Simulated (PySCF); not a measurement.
# The cost of calculations on C5H8O3

C5H8O3 (SMILES CC1COC(=O)OC1) has 16 atoms, and is taken here as neutral and with spin multiplicity 1. A run at the ωB97X-D3(BJ)/ma-def2-SVP level (184 basis functions) needed 13 s in PySCF, on 1 thread of an Intel Xeon 6975P-C (Granite Rapids).

Neighbour distances: C–O 1.19 to 1.42 Å, C–C 1.51 to 1.52 Å, C–H 1.10 Å. Single points, run with PySCF 2.14.0 (with in-house routines). Settings: density fitting. Hardware for each run: 1 thread of an Intel Xeon 6975P-C (Granite Rapids).
- PBE-D3(BJ) (6-31G*, 128 functions): 12 s; energy −420.54047 hartree, HOMO–LUMO gap 6.45 eV, dipole 5.83 D
- ωB97X-D3(BJ) (ma-def2-SVP, 184 functions): 13 s; energy −420.87521 hartree, HOMO–LUMO gap 12.09 eV, dipole 6.75 D

No ratio is drawn from the two times, since the runs differ in settings.

Each time is the wall time of a single run on a shared host, where other jobs can slow it. The results hold for the settings shown, and need not be converged.
